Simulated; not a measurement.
# What PBE and PBE0 cost for C15H15Br3CrN3

C15H15Br3CrN3 has 37 atoms, and is taken here with a charge of −1 and with spin multiplicity 3, which need not be its ground state. A run at the PBE0-D4/def2-TZVP level (837 basis functions) needed 26 s, on one NVIDIA H100 GPU and 2 threads of an AMD EPYC 7R13 (Zen 3). Every run below took under a minute.

Neighbour distances include: Cr–Br 2.44 to 2.45 Å, Cr–N 2.14 to 2.19 Å, C–N 1.35 Å, C–C 1.40 Å. Single points, computed with an electronic-structure code. Settings: def2-TZVP (837 functions); unrestricted; no search from other starts; density fitting. Each run used one NVIDIA H100 GPU and 2 threads of an AMD EPYC 7R13 (Zen 3).
- PBE-D4 (started from an earlier run): 21 s; energy −9510.10608 hartree
- r²SCAN-D4 (started from an earlier run): 19 s; energy −9511.90980 hartree
- PBE0-D4: 26 s; energy −9510.40842 hartree

No ratio to PBE-D4 is drawn for r²SCAN-D4 or PBE0-D4, because of different settings or a start from an earlier run. The highest filled level lies above zero in at least one run, where the extra charge is then held only by the finite basis. ⟨S²⟩ of the unrestricted determinant reaches 2.83, against 2.00 for a pure spin state.

The PBE0-D4 run was launched with `dft run in.yaml --threads 2 --pin off --events-out ev --progress --plain --max-ram 32768MiB --backend cuda --devices 0, --max-vram 18GiB`.

Each time is the wall time of a single run on a host shared with other jobs, which makes it rough. Other jobs may have used the GPU too. The times of the program are those of a development build of December 2026. Results belong to these settings; their convergence is not shown here.
